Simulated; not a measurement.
# C3H7BF2O2 at 2 levels of theory: results, times and hardware

C3H7BF2O2 (SMILES COCOCB(F)F) has 15 atoms, and is taken here as neutral and with spin multiplicity 1. A run at the r²SCAN-D4/def2-SVP level (147 basis functions) finished in 1.9 s, on 4 threads of an Arm Neoverse V1. Every run below took under ten seconds.

Neighbour distances: C–O 1.39 to 1.42 Å, B–F 1.31 to 1.32 Å, B–C 1.59 Å, C–H 1.09 to 1.10 Å. Single points, run with an electronic-structure code. Each one ran with 4 threads of an Arm Neoverse V1.

| Method | Basis | Energy (hartree) | Wall time | Notes |
| --- | --- | --- | --- | --- |
| r²SCAN-D4 | def2-SVP (147 functions) | −492.99270 | 1.9 s | no search from other starts |
| HF | STO-3G (47 functions) | −484.55369 | 0.22 s |  |

No ratio is drawn from the two times, since the runs differ in settings.

The r²SCAN-D4/def2-SVP run was launched with `dft run input.yaml --threads 4 --pin off --max-ram 7830MiB --events-out events.jsonl --progress --plain --runs-dir runs`.

Times are wall-clock times, each measured once on a shared host, where other jobs can slow it. The times of the program are those of a development build of December 2026. Unless noted, its times include a search for a lower state from other starts. Results belong to these settings; their convergence is not shown here.
